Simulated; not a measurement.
# What PBE and HSE06 cost for SnGeN2

The system is a crystal of composition SnGeN2. A run at the HSE06 level (8 atoms, 4×4×4 k mesh) finished in 2.0 min, on 4 threads of an Arm Neoverse V2. Every run below took under five minutes.

Cell: 8 atoms, space group Ima2, edges of 5.424 Å, angles of 117.1°, 89.1° and 124°, 13.91 Å³ per atom. Single points with forces, stress and bands on a path, computed with an electronic-structure code. Settings: no spin polarisation. Each run used 4 threads of an Arm Neoverse V2.
- PBE (plane waves to 420 eV with PAW; 6×6×6 mesh; also fields on a grid): 14 s; gap 0.95 eV, pressure 4.9 GPa, largest force 0.412 eV/Å
- r²SCAN (plane waves to 500 eV with PAW; 6×6×6 mesh): 15 s; gap 1.13 eV, pressure 0.0 GPa, largest force 0.003 eV/Å
- HSE06 (plane waves to 420 eV with PAW; 4×4×4 mesh): 2.0 min; gap 1.71 eV, pressure −1.2 GPa, largest force 0.160 eV/Å
- PBE0 (plane waves to 420 eV with PAW; 4×4×4 mesh): 2.0 min; gap 2.35 eV, pressure −1.2 GPa, largest force 0.187 eV/Å

No ratio to PBE is drawn for r²SCAN, HSE06 or PBE0, since the runs differ in settings.

Starting cell: 8 atoms, space group Ima2, edges of 5.484 Å, angles of 117.2°, 89.1° and 123.9°, 14.39 Å³ per atom. Relaxation of cell and atoms, run with an electronic-structure code. Settings: plane waves to 500 eV with PAW; a 6×6×6 k mesh; no spin polarisation. r²SCAN took 63 s on 4 threads of an Arm Neoverse V2. Result: relaxed volume 13.91 Å³/atom, gap 1.13 eV.

The HSE06 run was launched with `dft run input.yaml --threads 4 --pin off --max-ram 5529MiB --backend cpu --events-out ev --progress --plain --runs-dir out`.

Each time is the wall time of a single run on a shared host, where other jobs can slow it. The times of the program are those of a development build of December 2026. Gaps are read on the k mesh, which can miss the band edges. Results belong to these settings; their convergence is not shown here.
